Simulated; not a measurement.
# Timings for SnPH2O: HF and r²SCAN

SnPH2O has 5 atoms, and is taken here with a charge of +1 and with spin multiplicity 3, which need not be its ground state. A run at the r²SCAN-D4/def2-SVP level (68 basis functions) finished in 6.9 s, on 1 thread of an Intel Xeon at 2.5 GHz (Skylake/Cascade Lake). Every run below took under a minute.

Neighbour distances: Sn–P 2.47 Å, Sn–O 2.54 Å, O–H 0.96 Å. Single points, computed with an electronic-structure code. Settings: unrestricted. Each run used 1 thread of an Intel Xeon at 2.5 GHz (Skylake/Cascade Lake).

| Method | Basis | Energy (hartree) | Wall time | Notes |
| --- | --- | --- | --- | --- |
| r²SCAN-D4 | def2-SVP (68 functions) | −631.62971 | 6.9 s | no search from other starts; core potential |
| HF | STO-3G (43 functions) | −6375.02786 | 21 s |  |

No ratio is drawn from the two times, since the runs differ in settings. ⟨S²⟩ of the unrestricted determinant reaches 2.38, against 2.00 for a pure spin state. A busy host probably lengthened the run of HF/STO-3G.

The r²SCAN-D4/def2-SVP run was launched with `dft run input.yaml --threads 1 --pin off --max-ram 2610MiB --events-out events.jsonl --progress --plain --runs-dir runs`.

Each time is the wall time of a single run on a shared host, where other jobs can slow it. The program was a development build of December 2026, and later builds may differ in speed. Unless noted, its times include a search for a lower state from other starts. Results belong to these settings; their convergence is not shown here.
